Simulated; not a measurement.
# Si3H9OF at 2 levels of theory: results, times and hardware

Si3H9OF has 14 atoms, and is taken here as neutral and with spin multiplicity 1. A geometry optimisation at the r²SCAN/6-31G* level (105 basis functions) needed 3.8 min, on 4 threads of an Arm Neoverse N1. Every run below took under five minutes.

Neighbour distances at the start: Si–Si 2.26 Å, Si–O 1.64 to 1.65 Å, Si–H 1.49 to 1.50 Å, F–H 0.92 Å. No bond of normal length joins Si3H8O and HF, which come within 1.93 Å. Geometry optimisation, run with an electronic-structure code. Settings: 6-31G* (105 functions); unrestricted. r²SCAN took 3.8 min on 4 threads of an Arm Neoverse N1. Result: energy −1048.77501 hartree, dipole 2.09 D.

Neighbour distances at the start: Si–Si 2.37 Å, Si–O 1.64 to 1.72 Å, Si–H 1.47 to 1.49 Å, F–H 0.90 Å. No bond of normal length joins Si3H8O and HF, which come within 2.26 Å. Geometry optimisation, computed with an electronic-structure code. Settings: def2-SVP (127 functions). HF took 67 s on 2 threads of an Arm Neoverse V1. Result: energy −1045.99863 hartree, dipole 2.71 D.

The r²SCAN/6-31G* run was launched with `dft run input.yaml --threads 4 --pin off --max-ram 5120MiB --backend cpu --events-out ev --progress --plain --runs-dir out`.

Each time is the wall time of a single run on a shared host, where other jobs can slow it. The times of the program are those of a development build of December 2026. Unless noted, its times include a search for a lower state from other starts. The results hold for the settings shown, and need not be converged.
